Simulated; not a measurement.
How long does CCSD(T) take for AlSiNH6?

AlSiNH6 has 9 atoms, and is taken here as neutral and with spin multiplicity 1. A run at the CCSD(T)/def2-TZVPP level (199 basis functions) finished in 43 s, on 2 threads of an Arm Neoverse V1. Every run below took under a minute.

Neighbour distances include: Al–Si 2.32 Å, Al–N 2.07 Å, Si–H 1.50 to 1.52 Å, Al–H 1.60 Å. Single points, run with an electronic-structure code. Settings: def2-TZVPP (199 functions). Each one ran with 2 threads of an Arm Neoverse V1.

Method     Energy (hartree)  Correlation energy (hartree)  HOMO–LUMO gap (eV)  Wall time  Notes
PBE-D4     −589.93319        –                             –                   2.3 s
r²SCAN-D4  −590.20036        –                             –                   4.5 s
B3LYP-D4   −590.34745        –                             –                   2.9 s
PBE0-D4    −589.98721        –                             3.56                2.9 s
ωB97M-V    −590.20621        –                             –                   10 s
CCSD(T)    −589.29219        −0.50622                      –                   43 s       11 frozen orbitals

On like hardware and at like settings, r²SCAN-D4 took about 2.0 times as long as PBE-D4, ωB97M-V about 4.3 times and CCSD(T) about 19 times.

The CCSD(T) run was launched with:
    dft run in.yaml --threads 2 --pin off --events-out ev --progress --plain --max-ram 4352MiB

Times are wall-clock times, each measured once on a shared host, where other jobs can slow it. The program was a development build of December 2026, and later builds may differ in speed. Unless noted, its times include a search for a lower state from other starts. Results belong to these settings; their convergence is not shown here.
